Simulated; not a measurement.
SrSi11HO24 at 3 levels of theory: results, times and hardware

The system is a supercell of composition SrSi11HO24 with a charge of +1 per cell. A run at the HSE06 level (37 atoms, 1×1×1 shifted k mesh) finished in 4.2 min, on 8 threads of an Arm Neoverse V1, building on an earlier run. Every run below took under five minutes.

Cell: 37 atoms, edges of 7.454, 7.454 and 10.042 Å, angles of 70.3°, 70.3° and 71.4°, 13.00 Å³ per atom. Single points with forces, run with an electronic-structure code. Settings: a 1×1×1 shifted k mesh; spin-polarised; total moment held. Hardware for each run: 8 threads of an Arm Neoverse V1.

Method  Basis                         Gap (eV)  Largest force (eV/Å)  Net moment (μB)  Wall time  Notes
PBE     PAW (an earlier set), 550 eV  0.11      0.035                 2.00             12 s
r²SCAN  PAW (an earlier set), 500 eV  0.14      0.921                 2.00             18 s
HSE06   PAW (an earlier set), 420 eV  0.66      2.153                 2.00             4.2 min    started from an earlier run; also populations, field gradients and analysis of states

No ratio to PBE is drawn for r²SCAN or HSE06, since the runs differ in settings. At one k point in this cell, the results of HSE06 may be off.

The HSE06 run was launched with:
    dft run input.yaml --threads 8 --pin off --max-ram 19783MiB --backend cpu --events-out ev --progress --plain --runs-dir out

Each time is the wall time of a single run on a shared host, where other jobs can slow it. The program was a development build of December 2026, and later builds may differ in speed. With spin, its times can include a search for a lower state. Gaps lie between the cell's highest filled and lowest empty level on the k mesh. The 1×1×1 mesh is coarse, and a denser one would cost more. The results hold for the settings shown, and need not be converged.
